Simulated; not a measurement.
# C4H12FN2Sc at 11 levels of theory: results, times and hardware

C4H12FN2Sc has 20 atoms, and is taken here as neutral and with spin multiplicity 1. A run at the CCSD(T)/def2-TZVPP level (449 basis functions) needed 58 s, on one NVIDIA H100 GPU and 4 threads of an AMD EPYC 7R13 (Zen 3). Every run below took under a minute.

Neighbour distances include: Sc–F 1.87 Å, Sc–N 1.99 Å, Sc–C 2.97 Å, C–N 1.44 Å. Single points, run with an electronic-structure code. Hardware for each run: one NVIDIA H100 GPU and 4 threads of an AMD EPYC 7R13 (Zen 3).

| Method | Basis | Energy (hartree) | Correlation energy (hartree) | HOMO–LUMO gap (eV) | Dipole (D) | Wall time | Notes |
| --- | --- | --- | --- | --- | --- | --- | --- |
| LDA | def2-TZVPP (449 functions) | −1125.01404 | – | 2.53 | – | 4.4 s |  |
| BLYP-D4 | def2-TZVPP (449 functions) | −1129.90490 | – | 2.49 | – | 5.5 s |  |
| B97M-V | def2-TZVPP (449 functions) | −1129.74066 | – | 2.98 | – | 9.0 s |  |
| r²SCAN-D4 | def2-TZVPP (449 functions) | −1129.75640 | – | 3.12 | 2.05 | 7.5 s | also forces |
| HSE06-D4 | def2-TZVPP (449 functions) | −1129.35763 | – | 3.88 | – | 6.0 s |  |
| PBE0-D4 | def2-TZVPP (449 functions) | −1129.38660 | – | 4.65 | – | 6.0 s |  |
| r²SCANh-D4 | def2-TZVPP (449 functions) | −1129.73036 | – | 3.87 | – | 6.0 s |  |
| PBE-QIDH | def2-TZVPP (449 functions) | −1129.21618 | – | – | – | 6.0 s | 12 frozen orbitals |
| MP2 | def2-QZVPP (852 functions) | −1128.69661 | −1.82990 | – | – | 7.5 s | 12 frozen orbitals |
| RPA@PBE | def2-TZVPP (449 functions) | −1129.43690 | −2.72779 | – | – | 6.0 s | 12 frozen orbitals |
| CCSD(T) | def2-TZVPP (449 functions) | −1128.65802 | −1.82238 | – | – | 58 s | 12 frozen orbitals |

No ratio to LDA/def2-TZVPP is drawn for the higher levels, because of different settings or a GPU on a shared host.

The CCSD(T)/def2-TZVPP run was launched with `dft run in.yaml --threads 4 --pin off --events-out ev --progress --plain --max-ram 66560MiB --backend cuda --devices 0, --max-vram 37GiB`.

Each time is the wall time of a single run on a shared host, where other jobs can slow it. Other jobs may have used the GPU too. The program was a development build of December 2026, and later builds may differ in speed. Unless noted, its times include a search for a lower state from other starts. The results hold for the settings shown, and need not be converged.
